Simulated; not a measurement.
# C3H2Be at 3 levels of theory: results, times and hardware

C3H2Be (SMILES [Be][C][C][CH2]) has 6 atoms, and is taken here as neutral and with spin multiplicity 3, which need not be its ground state. A run at the CCSD(T)/def2-TZVPP level (140 basis functions) needed 2.1 min, on 1 thread of an Intel Xeon at 2.5 GHz (Skylake/Cascade Lake). Every run below took under five minutes.

Neighbour distances: C–C 1.25 to 1.35 Å, Be–C 1.63 Å, C–H 1.09 Å. Single points, computed with an electronic-structure code. Settings: unrestricted. Each one ran with 1 thread of an Intel Xeon at 2.5 GHz (Skylake/Cascade Lake).
- PBE0 (def2-TZVPD, 151 functions; also forces): 13 s; energy −129.98346 hartree, dipole 1.41 D
- CCSD(T) (def2-TZVPP, 140 functions; 3 frozen orbitals): 2.1 min; energy −129.86202 hartree, correlation energy −0.52225 hartree

No cost ratio is given, since the runs differ in settings. ⟨S²⟩ of the unrestricted determinant reaches 2.28, against 2.00 for a pure spin state.

Another geometry was used too. Neighbour distances: C–C 1.24 to 1.35 Å, Be–C 1.68 Å, C–H 1.08 Å. Single point, computed with an electronic-structure code. Settings: def2-SVP (61 functions); unrestricted; no search from other starts. r²SCAN-D4 took 4.5 s on 1 thread of an Intel Xeon at 2.5 GHz (Skylake/Cascade Lake). Result: energy −129.93256 hartree.

The CCSD(T)/def2-TZVPP run was launched with `dft run input.yaml --threads 1 --pin off --max-ram 2610MiB --events-out events.jsonl --progress --plain --runs-dir runs`.

Each time is the wall time of a single run on a shared host, where other jobs can slow it. The times of the program are those of a development build of December 2026. Unless noted, its times include a search for a lower state from other starts. The results hold for the settings shown, and need not be converged.
